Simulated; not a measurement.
CoTe: results and run times by method

The system is a crystal of composition CoTe. A run at the r²SCAN+U level (2 atoms, 6×6×5 k mesh) took 2.6 min, on 2 threads of an Arm Neoverse V2.

Cell: 2 atoms, space group P-6m2, edges of 3.882, 3.882 and 3.788 Å, angles of 90°, 90° and 120°, 24.72 Å³ per atom. Single points with forces and stress, computed with an electronic-structure code. Settings: spin-polarised. Hardware for each run: 2 threads of an Arm Neoverse V2.

Method    Basis        k mesh  Gap (eV)  Pressure (GPa)  Largest force (eV/Å)  Net moment (μB)  Wall time  Notes
PBE       PAW, 420 eV  8×8×7   none      −10.7           0.024                 1.86             59 s
r²SCAN+U  PAW, 500 eV  6×6×5   none      −2.1            0.087                 2.97             2.6 min    U = 4 eV on Co

No ratio is drawn from the two times, since the runs differ in settings.

The r²SCAN+U run was launched with:
    dft run input.yaml --threads 2 --pin off --max-ram 5632MiB --backend cpu --events-out ev --progress --plain --runs-dir out

Each time is the wall time of a single run on a host shared with other jobs, which makes it rough. The times of the program are those of a development build of December 2026. With spin, its times can include a search for a lower state. Some runs may not have reached the lowest state. Results belong to these settings; their convergence is not shown here.
